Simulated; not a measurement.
# C2H7FGaN at 8 levels of theory: results, times and hardware

C2H7FGaN (SMILES C[NH][GaH][CH2]F) has 12 atoms, and is taken here as neutral and with spin multiplicity 1. A run at the CCSD(T)/def2-TZVPP level (270 basis functions) took 5.1 min, on 4 threads of an Arm Neoverse V2. Every run below took under ten minutes.

Neighbour distances include: Ga–N 1.81 Å, Ga–C 1.99 Å, C–F 1.39 Å, C–N 1.45 Å. Single points, run with an electronic-structure code. Hardware for each run: 4 threads of an Arm Neoverse V2.

| Method | Basis | Energy (hartree) | Correlation energy (hartree) | HOMO–LUMO gap (eV) | Dipole (D) | Wall time | Notes |
| --- | --- | --- | --- | --- | --- | --- | --- |
| PBE-D4 | def2-TZVPP (270 functions) | −2159.40348 | – | 4.17 | 0.94 | 2.5 s | also forces |
| r²SCAN-D4 | def2-TZVPP (270 functions) | −2159.83038 | – | 4.65 | 1.01 | 5.0 s | also forces |
| PBE0-D4 | def2-TZVPP (270 functions) | −2159.45671 | – | 6.17 | – | 3.3 s |  |
| ωB97M-V | def2-TZVPP (270 functions) | −2159.76180 | – | 10.15 | 1.15 | 12 s | also forces |
| ωB97X-V | def2-TZVPP (270 functions) | −2159.71207 | – | 10.45 | – | 8.0 s |  |
| B2PLYP | def2-TZVPP (270 functions) | −2159.42438 | – | – | – | 6.0 s | 13 frozen orbitals |
| MP2 | def2-QZVPP (527 functions) | −2158.43598 | −1.35351 | – | – | 27 s | 13 frozen orbitals |
| CCSD(T) | def2-TZVPP (270 functions) | −2158.14457 | −1.11357 | – | – | 5.1 min | 13 frozen orbitals |

At the same numerical settings on the same kind of machine, r²SCAN-D4/def2-TZVPP took about 2.0 times as long as PBE-D4/def2-TZVPP, and ωB97M-V/def2-TZVPP about 4.8 times. No ratio to PBE-D4/def2-TZVPP is drawn for the other higher levels, since the runs differ in settings.

The CCSD(T)/def2-TZVPP run was launched with `dft run in.yaml --threads 4 --pin off --events-out ev --progress --plain --max-ram 10444MiB`.

Times are wall-clock times, each measured once on a host shared with other jobs, which makes it rough. The times of the program are those of a development build of December 2026. Unless noted, its times include a search for a lower state from other starts. Results belong to these settings; their convergence is not shown here.
